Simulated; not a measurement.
# How long does PBE0 take for C2H3F2?

C2H3F2 (SMILES C[C+](F)F) has 7 atoms, and is taken here with a charge of +1 and with spin multiplicity 3, which need not be its ground state. A run at the PBE0/def2-TZVPD level (181 basis functions) finished in 56 s, on 1 thread of an AMD EPYC (Zen 3). Every run below took under a minute.

Neighbour distances: C–F 1.25 Å, C–C 1.44 Å, C–H 1.10 to 1.11 Å. Single point, computed with an electronic-structure code. Settings: def2-TZVPD (181 functions); unrestricted. PBE0 took 56 s on 1 thread of an AMD EPYC (Zen 3). Result: energy −276.94278 hartree.

Another geometry was used too. Neighbour distances: C–F 1.26 to 1.27 Å, C–C 1.41 Å, C–H 1.09 to 1.11 Å. Single point, run with an electronic-structure code. Settings: def2-SVP (71 functions); unrestricted; no search from other starts. r²SCAN-D4 took 11 s on 1 thread of an AMD EPYC (Zen 3). Result: energy −276.77417 hartree.

The PBE0/def2-TZVPD run was launched with `dft run input.yaml --threads 1 --pin off --max-ram 2610MiB --events-out events.jsonl --progress --plain --runs-dir runs`.

Each time is the wall time of a single run on a shared host, where other jobs can slow it. The program was a development build of December 2026, and later builds may differ in speed. Unless noted, its times include a search for a lower state from other starts. The results hold for the settings shown, and need not be converged.
